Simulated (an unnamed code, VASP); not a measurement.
# The cost of calculations on PtHgF6

The system is a crystal of composition PtHgF6. A relaxation of cell and atoms at the r²SCAN+rVV10 level (8 atoms, 6×6×6 k mesh) took 43 min in VASP, with 1 MPI rank on an AMD EPYC (Zen 5).

Starting cell: 8 atoms, space group Fm-3m, edges of 5.917 Å, angles of 60°, 18.31 Å³ per atom. Relaxation of cell and atoms, computed with VASP 6.6.1. Settings: plane waves to 660 eV with PAW (F, Hg, Pt); a 6×6×6 k mesh; no spin polarisation. r²SCAN+rVV10 took 43 min with 1 MPI rank on an AMD EPYC (Zen 5). Result: relaxed volume 18.45 Å³/atom, gap 1.15 eV.

The time of r²SCAN+rVV10 includes a first relaxation with PBE, which took 6.9 min.

Starting cell: 8 atoms, space group P1, edges of 5.967, 5.855 and 5.864 Å, angles of 60.9°, 59.7° and 60.3°, 18.22 Å³ per atom. Relaxation of cell and atoms, run with the unnamed code. Settings: plane waves to 420 eV with PAW; a 4×4×4 k mesh; no spin polarisation; PBEsol. Result: relaxed volume 14.36 Å³/atom, gap 1.76 eV.

Each step of the r²SCAN+rVV10 run was launched with `mpirun -np 1 vasp_std > vasp.out`.

Each time is the wall time of a single run on a host shared with other jobs, which makes it rough. The unnamed code was a development build of December 2026. Gaps are read on the k mesh, which can miss the band edges. The results hold for the settings shown, and need not be converged.
